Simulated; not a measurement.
# What HF and r²SCAN cost for C2H6BLi

C2H6BLi has 10 atoms, and is taken here as neutral and with spin multiplicity 1. A run at the r²SCAN-D4/def2-SVP level (81 basis functions) finished in 5.7 s, on 1 thread of an Intel Xeon at 2.5 GHz (Skylake/Cascade Lake). Every run below took under ten seconds.

Neighbour distances include: C–C 1.33 Å, B–C 1.54 Å, Li–C 2.22 to 2.33 Å, Li–B 2.36 Å. Single points, run with an electronic-structure code. Hardware for each run: 1 thread of an Intel Xeon at 2.5 GHz (Skylake/Cascade Lake).
- r²SCAN-D4 (def2-SVP, 81 functions; no search from other starts): 5.7 s; energy −111.91763 hartree
- HF (STO-3G, 26 functions): 0.37 s; energy −109.91562 hartree

No ratio is drawn from the two times, since the runs differ in settings.

The r²SCAN-D4/def2-SVP run was launched with `dft run input.yaml --threads 1 --pin off --max-ram 2610MiB --events-out events.jsonl --progress --plain --runs-dir runs`.

Each time is the wall time of a single run on a shared host, where other jobs can slow it. The times of the program are those of a development build of December 2026. Unless noted, its times include a search for a lower state from other starts. The results hold for the settings shown, and need not be converged.
